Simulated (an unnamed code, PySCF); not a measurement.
# What LDA and CCSD(T) cost for C3H12BP

C3H12BP (SMILES C[B-](C)(C)[PH3+]) has 17 atoms, and is taken here as neutral and with spin multiplicity 1. A run at the CCSD(T)/def2-TZVPP level (334 basis functions) needed 32 min in the unnamed code, on 4 threads of an Arm Neoverse V1.

Neighbour distances: B–P 2.00 Å, B–C 1.62 Å, P–H 1.41 Å, C–H 1.10 Å. Single points, run with the unnamed code. Hardware for each run: 4 threads of an Arm Neoverse V1.

| Method | Basis | Energy (hartree) | Correlation energy (hartree) | HOMO–LUMO gap (eV) | Dipole (D) | Wall time | Notes |
| --- | --- | --- | --- | --- | --- | --- | --- |
| LDA | def2-TZVPP (334 functions) | −485.07439 | – | 5.96 | – | 3.4 s |  |
| BLYP-D4 | def2-TZVPP (334 functions) | −487.72912 | – | 6.01 | – | 3.8 s |  |
| B97M-V | def2-TZVPP (334 functions) | −487.73836 | – | 6.46 | – | 20 s |  |
| r²SCAN-D4 | def2-TZVPP (334 functions) | −487.69105 | – | 6.58 | 3.29 | 10 s | also forces |
| B97 | def2-TZVPP (334 functions) | −487.72182 | – | – | – | 10 s |  |
| HSE06-D4 | def2-TZVPP (334 functions) | −487.48375 | – | 7.44 | – | 11 s |  |
| PBE0-D4 | def2-TZVPP (334 functions) | −487.50210 | – | 8.22 | – | 10 s |  |
| B2PLYP | def2-TZVPP (334 functions) | −487.53127 | – | – | – | 15 s | 9 frozen orbitals |
| MP2 | def2-QZVPP (658 functions) | −486.97537 | −0.89098 | – | – | 79 s | 9 frozen orbitals |
| RPA@PBE | def2-TZVPP (334 functions) | −487.48767 | −1.47556 | – | – | 13 s | 9 frozen orbitals |
| CCSD(T) | def2-TZVPP (334 functions) | −487.01199 | −0.94480 | – | – | 32 min | 9 frozen orbitals |

At the same numerical settings on the same kind of machine, B2PLYP/def2-TZVPP took about 4.3 times as long as LDA/def2-TZVPP, RPA@PBE/def2-TZVPP about 3.7 times and CCSD(T)/def2-TZVPP about 560 times. No ratio to LDA/def2-TZVPP is drawn for r²SCAN-D4/def2-TZVPP or MP2/def2-QZVPP, since the runs differ in settings.

Another geometry was used too. Neighbour distances: B–P 2.03 Å, B–C 1.62 Å, P–H 1.42 Å, C–H 1.10 Å. NMR calculations, run with PySCF 2.14.0 (with in-house routines). Settings: pcSseg-1 (152 functions); density fitting. Each one ran with 1 thread of an Arm Neoverse V1.

| Method | Mean C shielding (ppm) | Mean H shielding (ppm) | HOMO–LUMO gap (eV) | Notes |
| --- | --- | --- | --- | --- |
| KT2 | 172.3 | 30.26 | 6.13 |  |
| PBE0 | 173.9 | 30.39 | 8.27 | also field gradients and fields on a grid |

The CCSD(T)/def2-TZVPP run was launched with `dft run in.yaml --threads 4 --pin off --events-out ev --progress --plain --max-ram 11315MiB`.

Times are wall-clock times, each measured once on a host shared with other jobs, which makes it rough. The times of the unnamed code are those of a development build of December 2026. Unless noted, its times include a search for a lower state from other starts. The results hold for the settings shown, and need not be converged.
